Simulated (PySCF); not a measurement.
C5H13AsOSi: results and run times by method

C5H13AsOSi (SMILES OCC1CCC[SiH2][AsH]1) has 21 atoms, and is taken here as neutral and with spin multiplicity 1. A run at the B3LYP/def2-SVP level (199 basis functions) took 20 s in PySCF, on 1 thread of an Arm Neoverse V1. Every run below took under a minute.

Neighbour distances include: Si–As 2.32 Å, C–As 2.01 Å, Si–C 1.91 Å, C–O 1.41 Å. Single point, computed with PySCF 2.14.0 (with in-house routines). Settings: def2-SVP (199 functions); density fitting. B3LYP took 20 s on 1 thread of an Arm Neoverse V1. Result: energy −2798.43738 hartree, HOMO–LUMO gap 6.81 eV, dipole 2.52 D.

Another geometry was used too. Neighbour distances include: Si–As 2.32 Å, C–As 2.01 Å, Si–C 1.92 Å, C–O 1.42 Å. Single point, run with PySCF 2.14.0 (with in-house routines). Settings: cc-pVDZ (194 functions); density fitting. TPSS took 56 s on 1 thread of an Arm Neoverse V1. Result: energy −2798.94684 hartree, HOMO–LUMO gap 5.41 eV, dipole 2.76 D.

Times are wall-clock times, each measured once on a host shared with other jobs, which makes it rough. The results hold for the settings shown, and need not be converged.
